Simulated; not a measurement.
# C3H6BrNSi2 at 3 levels of theory: results, times and hardware

C3H6BrNSi2 (SMILES N#CC(=C[SiH3])[SiH2]Br) has 13 atoms, and is taken here as neutral and with spin multiplicity 1. A run at the CCSD(T)/def2-SVP level (154 basis functions) took 41 s, on 4 threads of an Arm Neoverse V2. Every run below took under a minute.

Neighbour distances include: Si–Br 2.24 Å, Si–C 1.89 to 1.91 Å, C–N 1.18 Å, C–C 1.36 to 1.43 Å. Single points, computed with an electronic-structure code. Each run used 4 threads of an Arm Neoverse V2.

| Method | Basis | Energy (hartree) | Correlation energy (hartree) | Wall time | Notes |
| --- | --- | --- | --- | --- | --- |
| MP2 | def2-TZVPP (340 functions) | −3323.10276 | −1.17405 | 14 s | 23 frozen orbitals |
| CCSD(T) | def2-SVP (154 functions) | −3322.27269 | −1.05896 | 41 s | 23 frozen orbitals |

No ratio is drawn from the two times, since the runs differ in settings.

Another geometry was used too. Neighbour distances include: Si–Br 2.22 Å, Si–C 1.89 Å, C–N 1.15 Å, C–C 1.34 to 1.41 Å. Single point, computed with an electronic-structure code. Settings: def2-SVP (154 functions); no search from other starts. r²SCAN-D4 took 2.5 s on 4 threads of an Arm Neoverse V2. Result: energy −3325.03646 hartree.

The CCSD(T)/def2-SVP run was launched with `dft run input.yaml --threads 4 --pin off --max-ram 7830MiB --events-out events.jsonl --progress --plain --runs-dir runs`.

Each time is the wall time of a single run on a host shared with other jobs, which makes it rough. The times of the program are those of a development build of December 2026. Unless noted, its times include a search for a lower state from other starts. The results hold for the settings shown, and need not be converged.
